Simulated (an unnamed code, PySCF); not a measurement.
# Timings for InGeH3ClF: PBE, CCSD(T) and more

InGeH3ClF (SMILES [F][In]([Cl])[GeH3]) has 7 atoms, and is taken here as neutral and with spin multiplicity 1. A run at the CCSD(T)/def2-TZVPP level (213 basis functions) needed 2.8 min in the unnamed code, on 4 threads of an Arm Neoverse V1.

Neighbour distances: In–Ge 2.58 Å, In–Cl 2.32 Å, In–F 1.95 Å, Ge–H 1.53 Å. Single points, run with the unnamed code. Settings: core potential. Each run used 4 threads of an Arm Neoverse V1.

| Method | Basis | Energy (hartree) | Correlation energy (hartree) | HOMO–LUMO gap (eV) | Dipole (D) | Wall time | Notes |
| --- | --- | --- | --- | --- | --- | --- | --- |
| BLYP-D4 | def2-TZVPP (213 functions) | −2829.14969 | – | 4.41 | – | 2.3 s |  |
| revPBE-D4 | def2-TZVPP (213 functions) | −2828.92309 | – | 4.59 | – | 2.1 s |  |
| B97M-V | def2-TZVPP (213 functions) | −2828.60117 | – | 4.94 | – | 9.0 s |  |
| r²SCAN-D4 | def2-TZVPP (213 functions) | −2829.13419 | – | 5.10 | 4.26 | 5.5 s | also forces |
| HSE06-D4 | def2-TZVPP (213 functions) | −2828.62171 | – | 5.77 | – | 4.0 s |  |
| PBE0-D4 | def2-TZVPP (213 functions) | −2828.63470 | – | 6.52 | – | 3.3 s |  |
| r²SCANh-D4 | def2-TZVPP (213 functions) | −2829.10494 | – | 5.80 | – | 6.5 s |  |
| B2PLYP | def2-TZVPP (213 functions) | −2828.37413 | – | – | – | 6.0 s | 19 frozen orbitals |
| MP2 | def2-QZVPP (388 functions) | −2826.96069 | −1.47861 | – | – | 18 s | 19 frozen orbitals |
| RPA@PBE | def2-TZVPP (213 functions) | −2826.84154 | −1.50218 | – | – | 5.5 s | 19 frozen orbitals |
| CCSD(T) | def2-TZVPP (213 functions) | −2826.45502 | −1.03454 | – | – | 2.8 min | 19 frozen orbitals |

At the same numerical settings on the same kind of machine, B2PLYP/def2-TZVPP took about 2.6 times as long as BLYP-D4/def2-TZVPP, RPA@PBE/def2-TZVPP about 2.4 times and CCSD(T)/def2-TZVPP about 74 times. No ratio to BLYP-D4/def2-TZVPP is drawn for r²SCAN-D4/def2-TZVPP or MP2/def2-QZVPP, since the runs differ in settings.

Another geometry was used too. Neighbour distances: In–Ge 2.61 Å, In–Cl 2.30 Å, In–F 2.00 Å, Ge–H 1.51 Å. Single points with forces, computed with PySCF 2.14.0. Hardware for each run: 1 thread of an Intel Xeon 6975P-C (Granite Rapids).

| Method | Basis | Energy (hartree) | Correlation energy (hartree) | HOMO–LUMO gap (eV) | Dipole (D) | Notes |
| --- | --- | --- | --- | --- | --- | --- |
| PBE | STO-3G (62 functions) | −8292.14257 | – | 3.59 | 2.49 |  |
| r²SCAN | def2-TZVP (184 functions) | −2829.12941 | – | 4.94 | 3.80 | core potential |
| HF | def2-SVP (105 functions) | −2824.85874 | – | 11.67 | 3.86 | core potential |
| PBE0 | def2-SVP (105 functions) | −2828.06868 | – | 6.52 | 3.68 | core potential |
| MP2 | def2-TZVP (184 functions) | −2826.38392 | −0.96688 | – | – | 19 frozen orbitals; core potential |

The CCSD(T)/def2-TZVPP run was launched with `dft run in.yaml --threads 4 --pin off --events-out ev --progress --plain --max-ram 10444MiB`.

Each time is the wall time of a single run on a shared host, where other jobs can slow it. The times of the unnamed code are those of a development build of December 2026. Unless noted, its times include a search for a lower state from other starts. The results hold for the settings shown, and need not be converged.
